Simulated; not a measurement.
# Timings for CH7NSi: PBE, CCSD(T) and more

CH7NSi has 10 atoms, and is taken here as neutral and with spin multiplicity 1. A run at the CCSD(T)/def2-TZVPP level (202 basis functions) finished in 41 s, on 2 threads of an Arm Neoverse V2. Every run below took under a minute.

Neighbour distances include: Si–N 2.10 Å, Si–C 1.71 Å, Si–H 1.49 Å, N–H 1.02 Å. Single points, run with an electronic-structure code. Each run used 2 threads of an Arm Neoverse V2.

| Method | Basis | Energy (hartree) | Correlation energy (hartree) | HOMO–LUMO gap (eV) | Wall time | Notes |
| --- | --- | --- | --- | --- | --- | --- |
| BLYP-D4 | def2-TZVPP (202 functions) | −386.52256 | – | – | 1.8 s |  |
| PBE-D4 | def2-TZVPP (202 functions) | −386.28497 | – | – | 1.8 s |  |
| B97M-V | def2-TZVPP (202 functions) | −386.47788 | – | – | 8.0 s |  |
| r²SCAN-D4 | def2-TZVPP (202 functions) | −386.47514 | – | – | 3.5 s |  |
| B3LYP-D4 | def2-TZVPP (202 functions) | −386.60039 | – | – | 2.0 s |  |
| PBE0-D4 | def2-TZVPP (202 functions) | −386.32376 | – | 4.69 | 2.1 s |  |
| ωB97M-V | def2-TZVPP (202 functions) | −386.47976 | – | – | 6.5 s |  |
| B2PLYP | def2-TZVPP (202 functions) | −386.35188 | – | – | 3.9 s | 7 frozen orbitals |
| MP2 | def2-QZVPP (394 functions) | −385.90435 | −0.57434 | – | 15 s | 7 frozen orbitals |
| RPA@PBE | def2-TZVPP (202 functions) | −386.20792 | −0.93028 | – | 4.9 s | 7 frozen orbitals |
| CCSD(T) | def2-TZVPP (202 functions) | −385.91454 | −0.59883 | – | 41 s | 7 frozen orbitals |

On like hardware and at like settings, B2PLYP/def2-TZVPP took about 2.2 times as long as PBE-D4/def2-TZVPP, RPA@PBE/def2-TZVPP about 2.8 times and CCSD(T)/def2-TZVPP about 23 times. No ratio to PBE-D4/def2-TZVPP is drawn for MP2/def2-QZVPP, since the runs differ in settings.

The CCSD(T)/def2-TZVPP run was launched with `dft run in.yaml --threads 2 --pin off --events-out ev --progress --plain --max-ram 4352MiB`.

Each time is the wall time of a single run on a shared host, where other jobs can slow it. The program was a development build of December 2026, and later builds may differ in speed. Unless noted, its times include a search for a lower state from other starts. The results hold for the settings shown, and need not be converged.
